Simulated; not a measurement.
# Timings for C: PBE and r²SCAN

The system is a periodic cell of composition C. A run at the r²SCAN level (128 atoms, 1×1×1 shifted k mesh) finished in 12 s, on one NVIDIA H100 GPU and 2 threads of an AMD EPYC 7R13 (Zen 3).

Cell: 128 atoms, space group P1, edges of 10.052 Å, angles of 60°, 5.61 Å³ per atom. Single points with forces, populations and analysis of states, run with an electronic-structure code. Settings: a 1×1×1 shifted k mesh; no spin polarisation; symmetry off. Each run used one NVIDIA H100 GPU and 2 threads of an AMD EPYC 7R13 (Zen 3).

| Method | Basis | Gap (eV) | Largest force (eV/Å) | Wall time |
| --- | --- | --- | --- | --- |
| PBE | PAW, 420 eV | 0.80 | 38.303 | 8.4 s |
| r²SCAN | PAW, 500 eV | 0.87 | 38.668 | 12 s |

No cost ratio is given, since the runs differ in settings. The forces show that the atoms are well away from equilibrium.

The r²SCAN run was launched with `dft run in.yaml --threads 2 --pin off --max-ram 20900MiB --runs-dir r --events-out ev --progress --plain --backend cuda --devices 0, --max-vram 18GiB`.

Each time is the wall time of a single run on a host shared with other jobs, which makes it rough. Other jobs may have used the GPU too. The times of the program are those of a development build of December 2026. Gaps are read on the k mesh, which can miss the band edges. The 1×1×1 mesh is coarse, and a denser one would cost more. The results hold for the settings shown, and need not be converged.
